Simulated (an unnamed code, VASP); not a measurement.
What PBE and HSE06 cost for InGa2As3

The system is a crystal of composition InGa2As3. A run at the HSE06 level (6 atoms, 6×6×2 k mesh) took 95 s in the unnamed code, on 4 threads of an Arm Neoverse V1.

Cell: 6 atoms, space group P3m1, edges of 4.112, 4.112 and 10.095 Å, angles of 90°, 90° and 120°, 24.63 Å³ per atom. Single points with forces and stress, computed with the unnamed code. Settings: no spin polarisation.

Method  Basis        k mesh   Gap (eV)  Pressure (GPa)  Largest force (eV/Å)  Wall time  Hardware                    Notes
PBE     PAW, 420 eV  6×6×2    none      2.6             0.103                 2.8 s      4 threads, Arm Neoverse V1
r²SCAN  PAW, 500 eV  12×12×4  0.30      0.0             0.004                 31 s       4 threads, Arm Neoverse V2  also bands on a path
HSE06   PAW, 420 eV  6×6×2    0.65      0.3             0.070                 95 s       4 threads, Arm Neoverse V1  also fields on a grid

No ratio to PBE is drawn for r²SCAN or HSE06, since the runs differ in hardware or settings. HSE06 gives a gap of 0.65 eV where PBE gives none.

Starting cell: 6 atoms, space group P3m1, edges of 4.170, 4.170 and 10.238 Å, angles of 90°, 90° and 120°, 25.69 Å³ per atom. Relaxation of cell and atoms, run with VASP 6.6.1. Settings: plane waves to 600 eV with PAW (As, Ga_d, In_d); a 6×6×2 k mesh; no spin polarisation; r²SCAN. Result: relaxed volume 24.64 Å³/atom, gap 0.28 eV.

The HSE06 run was launched with:
    dft run input.yaml --threads 4 --pin off --max-ram 4608MiB --backend cpu --events-out ev --progress --plain --runs-dir out

Times are wall-clock times, each measured once on a host shared with other jobs, which makes it rough. The unnamed code was a development build of December 2026, and later builds may differ in speed. Gaps are read on the k mesh, which can miss the band edges. The results hold for the settings shown, and need not be converged.
